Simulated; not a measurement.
# C2HGa at 11 levels of theory: results, times and hardware

C2HGa has 4 atoms, and is taken here as neutral and with spin multiplicity 1. A run at the CCSDT(Q)/cc-pVDZ level (60 basis functions) took 10 s, on 1 thread of an Intel Xeon 6975P-C (Granite Rapids).

Neighbour distances: Ga–C 1.93 Å, C–C 1.23 Å, Ga–H 1.59 Å. Single points, run with an electronic-structure code. Settings: cc-pVDZ (60 functions). Each one ran with 1 thread of an Intel Xeon 6975P-C (Granite Rapids).

| Method | Energy (hartree) | Correlation energy (hartree) | Wall time | Notes |
| --- | --- | --- | --- | --- |
| PBE | −2001.03441 | – | 6.0 s | unrestricted |
| r²SCAN | −2001.36144 | – | 20 s | unrestricted |
| HF | −1999.35401 | – | 4.6 s | unrestricted |
| B3LYP | −2001.47414 | – | 4.2 s | unrestricted |
| PBE0 | −2001.06635 | – | 7.0 s | unrestricted |
| ωB97M-V | −2001.28524 | – | 17 s | unrestricted |
| B2PLYP | −2000.91480 | – | 15 s | 16 frozen orbitals; unrestricted |
| MP2 | −1999.61726 | −0.29574 | 1.1 s | 16 frozen orbitals; also forces |
| RPA@PBE | −1999.78684 | −0.51719 | 7.0 s | 16 frozen orbitals; unrestricted |
| CCSD(T) | −1999.65994 | −0.33841 | 1.2 s | 16 frozen orbitals |
| CCSDT(Q) | −1999.66468 | −0.34315 | 10 s | 16 frozen orbitals |

At the same numerical settings on the same kind of machine, CCSDT(Q) took about 8.1 times as long as CCSD(T). ⟨S²⟩ of the unrestricted determinant reaches 1.45, against 0.00 for a pure spin state. CCSDT(Q) lies 4.74 millihartree below CCSD(T). The T1 diagnostic reaches 0.059, so coupled cluster is less dependable here than usual.

The CCSDT(Q) run was launched with `dft run in.yaml --threads 1 --pin off --events-out ev --progress --plain --max-ram 2393MiB`.

Each time is the wall time of a single run on a shared host, where other jobs can slow it. The program was a development build of December 2026, and later builds may differ in speed. Unless noted, its times include a search for a lower state from other starts. The results hold for the settings shown, and need not be converged.
